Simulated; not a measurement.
# The cost of calculations on Hf31GaO64

The system is a supercell of composition Hf31GaO64 with a charge of −1 per cell. A run at the HSE06 level (96 atoms, 1×1×1 k mesh) needed 27 s, on one NVIDIA H100 GPU and 4 threads of an AMD EPYC 7R13 (Zen 3), building on an earlier run.

Cell: 96 atoms, edges of 10.589, 11.438 and 10.203 Å, angles of 90°, 90° and 62.4°, 11.41 Å³ per atom. Single points with forces, computed with an electronic-structure code. Settings: a 1×1×1 k mesh; no spin polarisation. Each one ran with one NVIDIA H100 GPU and 4 threads of an AMD EPYC 7R13 (Zen 3).

| Method | Basis | Gap (eV) | Largest force (eV/Å) | Wall time | Notes |
| --- | --- | --- | --- | --- | --- |
| PBE | PAW (an earlier set), 420 eV | 4.33 | 0.032 | 6.3 s | started from an earlier run |
| r²SCAN | PAW (an earlier set), 500 eV | 4.89 | 0.128 | 11 s |  |
| HSE06 | PAW (an earlier set), 420 eV | 6.04 | 0.174 | 27 s | started from an earlier run; also populations and analysis of states |

No ratio to PBE is drawn for r²SCAN or HSE06, since the runs differ in settings. The gap is 1.71 eV wider with HSE06 than with PBE.

Another structure of this composition, at the start: 96 atoms, edges of 10.192, 10.353 and 10.541 Å, angles of 90°, 99.6° and 90°, 11.42 Å³ per atom. Relaxation of the atoms, computed with an electronic-structure code. Further output: populations and analysis of states. Settings: plane waves to 420 eV with PAW; a 1×1×1 shifted k mesh; no spin polarisation; symmetry off. HSE06 took 88 s on one NVIDIA GB200 GPU and 8 threads of an Arm Neoverse V2. Result: gap 5.91 eV.

The HSE06 (relaxation) run was launched with `dft run in.yaml --threads 8 --pin off --max-ram 118750MiB --runs-dir r --events-out ev --progress --plain --backend cuda --devices 0, --max-vram 170GiB`.

Each time is the wall time of a single run on a host shared with other jobs, which makes it rough. Other jobs may have used the GPU too. The times of the program are those of a development build of December 2026. Gaps lie between the cell's highest filled and lowest empty level on the k mesh. The results hold for the settings shown, and need not be converged.
